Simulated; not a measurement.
# What CAM-B3LYP and CCSD(T) cost for C3H7Br

C3H7Br has 11 atoms, and is taken here with a charge of +1 and with spin multiplicity 2. A run at the CCSD(T)/6-31G* level (94 basis functions) finished in 93 s, on 1 thread of an Arm Neoverse V1. Every run below took under five minutes.

Neighbour distances: C–Br 1.95 Å, C–C 1.51 to 1.52 Å, C–H 1.09 to 1.10 Å. Single points, computed with an electronic-structure code. Settings: unrestricted. Each one ran with 1 thread of an Arm Neoverse V1.
- CAM-B3LYP (def2-SVP, 109 functions): 26 s; energy −2691.96439 hartree
- MP2 (6-31G*, 94 functions; 12 frozen orbitals): 14 s; energy −2690.07581 hartree, correlation energy −0.63049 hartree
- CCSD (6-31G*, 94 functions; 12 frozen orbitals): 69 s; energy −2690.11843 hartree, correlation energy −0.67310 hartree
- CCSD(T) (6-31G*, 94 functions; 12 frozen orbitals): 93 s; energy −2690.13525 hartree, correlation energy −0.68993 hartree

No ratio to CAM-B3LYP/def2-SVP is drawn for MP2/6-31G*, CCSD/6-31G* or CCSD(T)/6-31G*, since the runs differ in settings. MP2/6-31G* gives 91 % of the correlation energy of CCSD(T)/6-31G*.

The CCSD(T)/6-31G* run was launched with `dft run run.yaml --threads 1 --pin off --max-ram 3480MiB --events-out events.jsonl --progress --plain --runs-dir runs`.

Each time is the wall time of a single run on a shared host, where other jobs can slow it. The times of the program are those of a development build of December 2026. Unless noted, its times include a search for a lower state from other starts. Results belong to these settings; their convergence is not shown here.
